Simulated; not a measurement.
# Ga8P8: results and run times by method

The system is an interface cell of composition Ga8P8. A run at the HSE06 level (16 atoms, 6×6×1 k mesh) took 61 s, on one NVIDIA H100 GPU and 2 threads of an AMD EPYC 7R13 (Zen 3). Every run below took under five minutes.

Cell: 16 atoms, edges of 3.894, 3.894 and 25.460 Å, angles of 90°, 90° and 120°. Single points, run with an electronic-structure code. Settings: plane waves to 420 eV with PAW (an earlier set); no spin polarisation. Each run used one NVIDIA H100 GPU and 2 threads of an AMD EPYC 7R13 (Zen 3).
- PBE-D3(BJ) (9×9×2 mesh; also forces): 20 s; gap 1.48 eV, largest force 0.007 eV/Å
- HSE06 (6×6×1 mesh): 61 s; gap 2.29 eV

No ratio is drawn from the two times, since the runs differ in settings.

Another structure of this composition, at the start: 16 atoms, edges of 3.844, 3.844 and 25.111 Å, angles of 90°, 90° and 120°. Relaxation of the atoms and part of the cell, computed with an electronic-structure code. Settings: plane waves to 500 eV with PAW (an earlier set); an 8×8×2 k mesh; no spin polarisation. r²SCAN+rVV10 took 37 s on 4 threads of an AMD EPYC 9R45 (Zen 5). Result: gap 1.78 eV.

The r²SCAN+rVV10 run was launched with `dft run input.yaml --threads 4 --pin off --max-ram 10240MiB --backend cpu --events-out ev --progress --plain --runs-dir out`.

Each time is the wall time of a single run on a shared host, where other jobs can slow it. Other jobs may have used the GPU too. The program was a development build of December 2026, and later builds may differ in speed. Gaps lie between the cell's highest filled and lowest empty level on the k mesh. The results hold for the settings shown, and need not be converged.
